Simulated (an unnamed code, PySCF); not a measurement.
# The cost of calculations on C6H5ClO2

C6H5ClO2 (SMILES Cc1coc(=O)cc1Cl) has 14 atoms, and is taken here as neutral and with spin multiplicity 1. A run at the CCSD(T)/def2-SVP level (155 basis functions) took 56 s in the unnamed code, on 4 threads of an Arm Neoverse V1.

Neighbour distances: C–Cl 1.74 Å, C–O 1.21 to 1.44 Å, C–C 1.37 to 1.50 Å, C–H 1.10 to 1.11 Å. Single points, run with the unnamed code. Hardware for each run: 4 threads of an Arm Neoverse V1.
- MP2 (def2-TZVPP, 360 functions; 13 frozen orbitals): 15 s; energy −841.07999 hartree, correlation energy −1.60076 hartree
- CCSD(T) (def2-SVP, 155 functions; 13 frozen orbitals): 56 s; energy −840.26617 hartree, correlation energy −1.38126 hartree

No cost ratio is given, since the runs differ in settings.

Another geometry was used too. Neighbour distances: C–Cl 1.72 Å, C–O 1.20 to 1.38 Å, C–C 1.35 to 1.49 Å, C–H 1.08 to 1.09 Å. NMR calculation with field gradients, run with PySCF 2.14.0 (with in-house routines). Settings: pcSseg-1 (185 functions); density fitting; PBE0. Result: mean C shielding 63.4 ppm, mean H shielding 27.68 ppm, HOMO–LUMO gap 5.08 eV.

Neighbour distances: C–Cl 1.72 Å, C–O 1.20 to 1.38 Å, C–C 1.35 to 1.49 Å, C–H 1.08 to 1.09 Å. Single point, computed with the unnamed code. Settings: def2-SVP (155 functions); no search from other starts. r²SCAN-D4 took 2.4 s on 4 threads of an Arm Neoverse V1. Result: energy −841.62955 hartree.

The CCSD(T)/def2-SVP run was launched with `dft run input.yaml --threads 4 --pin off --max-ram 7830MiB --events-out events.jsonl --progress --plain --runs-dir runs`.

Times are wall-clock times, each measured once on a host shared with other jobs, which makes it rough. The unnamed code was a development build of December 2026, and later builds may differ in speed. Unless noted, its times include a search for a lower state from other starts. Results belong to these settings; their convergence is not shown here.
